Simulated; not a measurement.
The cost of calculations on SiPO

SiPO has 3 atoms, and is taken here as neutral and with spin multiplicity 2. A run at the CCSD(T)/6-31G level (35 basis functions) needed 21 s, on 1 thread of an Arm Neoverse V1.

Neighbour distances: Si–P 2.27 Å, P–O 1.48 Å. Single points, run with an electronic-structure code. Hardware for each run: 1 thread of an Arm Neoverse V1.

Method   Basis                   Energy (hartree)  Correlation energy (hartree)  Dipole (D)  Wall time  Notes
PBE      cc-pVDZ (50 functions)  −705.59604        –                             –           17 s       unrestricted
B97M-V   cc-pVDZ (50 functions)  −705.78333        –                             –           73 s       unrestricted
r²SCAN   cc-pVDZ (50 functions)  −705.88079        –                             1.89        54 s       unrestricted; also forces
HF       cc-pVDZ (50 functions)  −704.44057        –                             –           9.0 s      unrestricted
B3LYP    cc-pVDZ (50 functions)  −705.99906        –                             –           17 s       unrestricted
PBE0     cc-pVDZ (50 functions)  −705.63504        –                             2.01        17 s       unrestricted; also forces
ωB97X-V  cc-pVDZ (50 functions)  −705.82017        –                             –           57 s       unrestricted
B2PLYP   cc-pVDZ (50 functions)  −705.64695        –                             –           39 s       11 frozen orbitals; unrestricted
MP2      cc-pVDZ (50 functions)  −704.78354        −0.35784                      –           4.7 s      11 frozen orbitals; restricted open-shell
RPA@PBE  cc-pVDZ (50 functions)  −704.98376        −0.59722                      –           19 s       11 frozen orbitals; unrestricted
CCSD(T)  6-31G (35 functions)    −704.51958        −0.25040                      –           21 s       11 frozen orbitals; restricted open-shell; also forces

No ratio to PBE/cc-pVDZ is drawn for the higher levels, because of different settings or searches for a lower state. ⟨S²⟩ of the unrestricted determinant reaches 1.66, against 0.75 for a pure spin state. The T1 diagnostic reaches 0.070, so coupled cluster is less dependable here than usual.

The CCSD(T)/6-31G run was launched with:
    dft run in.yaml --threads 1 --pin off --events-out ev --progress --plain --max-ram 2393MiB

Times are wall-clock times, each measured once on a host shared with other jobs, which makes it rough. The times of the program are those of a development build of December 2026. Unless noted, its times include a search for a lower state from other starts. Results belong to these settings; their convergence is not shown here.
